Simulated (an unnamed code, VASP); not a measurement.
Timings for RuIBr: PBE, HSE06 and more

The system is a slab of composition RuIBr. A run at the HSE06 level (3 atoms, 6×6×1 k mesh) finished in 2.4 min in the unnamed code, on 4 threads of an Arm Neoverse V2.

Cell: 3 atoms, edges of 3.739, 3.739 and 30.965 Å, angles of 90°, 90° and 120°. Single points with forces, stress and bands on a path, computed with the unnamed code. Settings: no spin polarisation. Each one ran with 4 threads of an Arm Neoverse V2.

Method  Basis        k mesh   Gap (eV)  Largest force (eV/Å)  Wall time  Notes
PBE     PAW, 420 eV  12×12×1  0.57      0.082                 10 s       also fields on a grid
r²SCAN  PAW, 500 eV  12×12×1  0.81      0.005                 15 s       also fields on a grid
HF      PAW, 420 eV  6×6×1    7.92      3.433                 3.5 min
HSE06   PAW, 420 eV  6×6×1    1.72      0.462                 2.4 min
PBE0    PAW, 420 eV  6×6×1    2.46      0.538                 2.4 min

With matching settings and hardware, PBE0 took about 0.69 times as long as HF. A ratio under one can come from fewer iterations or a quieter host.

The cell is the same as above. Single points with forces and stress, run with VASP 6.6.1. Settings: plane waves to 520 eV with PAW (Br, I, Ru_pv); no spin polarisation.

Method  k mesh   Gap (eV)  Largest force (eV/Å)  Hardware
PBE     12×12×1  0.57      0.082                 1 MPI rank, Intel Xeon Platinum 8488C (Sapphire Rapids)
r²SCAN  12×12×1  0.81      0.028                 1 MPI rank, Intel Xeon Platinum 8488C (Sapphire Rapids)
PBE0    6×6×1    2.47      0.516                 1 MPI rank, AMD EPYC 9R14 (Zen 4)

The gap is 0.24 eV wider with r²SCAN than with PBE.

The starting cell is the same as above. Relaxation of the atoms and part of the cell, run with the unnamed code. Settings: plane waves to 420 eV with PAW; a 6×6×1 k mesh; no spin polarisation. HSE06 took 9.0 min on 4 threads of an Arm Neoverse V2. Result: gap 1.62 eV.

Another structure of this composition, at the start: 3 atoms, edges of 3.760, 3.760 and 30.965 Å, angles of 90°, 90° and 120°. Relaxations of the atoms and part of the cell, run with the unnamed code. Settings: a 12×12×1 k mesh; no spin polarisation. Hardware for each run: 4 threads of an Arm Neoverse V2.

Method  Basis        Gap (eV)  Wall time  Notes
PBEsol  PAW, 420 eV  0.56      26 s       also fields on a grid
r²SCAN  PAW, 500 eV  0.81      41 s

No ratio is drawn from the two times, since the runs differ in settings.

The HSE06 (single point) run was launched with:
    dft run input.yaml --threads 4 --pin off --max-ram 5529MiB --backend cpu --events-out ev --progress --plain --runs-dir out

Times are wall-clock times, each measured once on a shared host, where other jobs can slow it. The unnamed code was a development build of December 2026, and later builds may differ in speed. Gaps lie between the cell's highest filled and lowest empty level on the k mesh. The results hold for the settings shown, and need not be converged.
